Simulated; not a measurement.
# Ti2Pd3 at 2 levels of theory: results, times and hardware

The system is a crystal of composition Ti2Pd3. A relaxation of cell and atoms at the r²SCAN level (10 atoms, 8×8×8 k mesh) needed 4.5 min, on 4 threads of an Arm Neoverse V2.

Starting cell: 10 atoms, space group Cmcm, edges of 7.571, 7.571 and 4.629 Å, angles of 90°, 90° and 36.4°, 15.76 Å³ per atom. Relaxations of cell and atoms, run with an electronic-structure code. Settings: an 8×8×8 k mesh; no spin polarisation.
- PBE (plane waves to 420 eV with PAW): 1.7 min on 4 threads of an Arm Neoverse V1; relaxed volume 15.74 Å³/atom, no gap
- r²SCAN (plane waves to 500 eV with PAW): 4.5 min on 4 threads of an Arm Neoverse V2; relaxed volume 15.41 Å³/atom, no gap

No ratio is drawn from the two times, since the runs differ in hardware and settings.

The r²SCAN run was launched with `dft run input.yaml --threads 4 --pin off --max-ram 8192MiB --backend cpu --events-out ev --progress --plain --runs-dir out`.

Times are wall-clock times, each measured once on a host shared with other jobs, which makes it rough. The times of the program are those of a development build of December 2026. Results belong to these settings; their convergence is not shown here.
